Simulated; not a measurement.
# ZnBSiN: results and run times by method

ZnBSiN (SMILES B1=[N][Zn][Si]1) has 4 atoms, and is taken here as neutral and with spin multiplicity 3, which need not be its ground state. A run at the r²SCAN-D4/def2-SVP level (77 basis functions) finished in 6.3 s, on 1 thread of an Arm Neoverse V2. Every run below took under a minute.

Neighbour distances: Zn–Si 2.37 Å, Zn–N 2.25 Å, B–Si 1.94 Å, B–N 1.27 Å. Single points, computed with an electronic-structure code. Settings: unrestricted. Each one ran with 1 thread of an Arm Neoverse V2.
- r²SCAN-D4 (def2-SVP, 77 functions; no search from other starts): 6.3 s; energy −2147.85537 hartree
- HF (STO-3G, 37 functions): 12 s; energy −2121.06435 hartree

No ratio is drawn from the two times, since the runs differ in settings. ⟨S²⟩ of the unrestricted determinant reaches 3.27, against 2.00 for a pure spin state.

The r²SCAN-D4/def2-SVP run was launched with `dft run input.yaml --threads 1 --pin off --max-ram 2610MiB --events-out events.jsonl --progress --plain --runs-dir runs`.

Times are wall-clock times, each measured once on a host shared with other jobs, which makes it rough. The times of the program are those of a development build of December 2026. Unless noted, its times include a search for a lower state from other starts. The results hold for the settings shown, and need not be converged.
